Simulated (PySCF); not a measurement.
# C2H3NO at 2 levels of theory: results, times and hardware

C2H3NO (SMILES C[N+]=C=O) has 7 atoms, and is taken here with a charge of +1 and with spin multiplicity 2. A run at the B3LYP-D3(BJ)/def2-TZVP level (142 basis functions) took 4.2 s in PySCF, on 1 thread of an Intel Xeon 6975P-C (Granite Rapids). Every run below took under ten seconds.

Neighbour distances: C–O 1.15 Å, C–N 1.23 to 1.39 Å, C–H 1.10 to 1.12 Å. Single points, computed with PySCF 2.14.0 (with in-house routines). Settings: def2-TZVP (142 functions); unrestricted; density fitting. Hardware for each run: 1 thread of an Intel Xeon 6975P-C (Granite Rapids).

| Method | Energy (hartree) | Wall time |
| --- | --- | --- |
| B3LYP-D3(BJ) | −207.70016 | 4.2 s |
| PBE0-D3(BJ) | −207.45686 | 4.0 s |

Times are wall-clock times, each measured once on a shared host, where other jobs can slow it. Results belong to these settings; their convergence is not shown here.
